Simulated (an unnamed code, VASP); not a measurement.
# The cost of calculations on GaBi3N4

The system is a crystal of composition GaBi3N4. A relaxation of cell and atoms at the r²SCAN level (8 atoms, 8×10×6 k mesh) finished in 6.6 min in the unnamed code, on 2 threads of an Intel Xeon Platinum 8375C (Ice Lake).

Starting cell: 8 atoms, space group Pm, edges of 5.519, 3.402 and 8.146 Å, angles of 90°, 86.8° and 90°, 19.09 Å³ per atom. Relaxation of cell and atoms, computed with the unnamed code. Settings: plane waves to 500 eV with PAW; an 8×10×6 k mesh; no spin polarisation. r²SCAN took 6.6 min on 2 threads of an Intel Xeon Platinum 8375C (Ice Lake). Result: relaxed volume 19.19 Å³/atom, gap 0.54 eV.

Another cell: 8 atoms, space group Pm, edges of 5.526, 3.399 and 7.837 Å, angles of 90°, 86.2° and 90°, 18.36 Å³ per atom. Single point with forces, stress and fields on a grid, run with VASP 6.6.1. Settings: plane waves to 600 eV with PAW (Bi_d, Ga_d, N); a 6×10×6 k mesh; no spin polarisation; PBEsol. Result: gap 0.12 eV, pressure 0.0 GPa, largest force 0.049 eV/Å.

The r²SCAN run was launched with `dft run input.yaml --threads 2 --pin off --max-ram 5120MiB --backend cpu --events-out ev --progress --plain --runs-dir out`.

Each time is the wall time of a single run on a host shared with other jobs, which makes it rough. The times of the unnamed code are those of a development build of December 2026. Gaps are read on the k mesh, which can miss the band edges. Results belong to these settings; their convergence is not shown here.
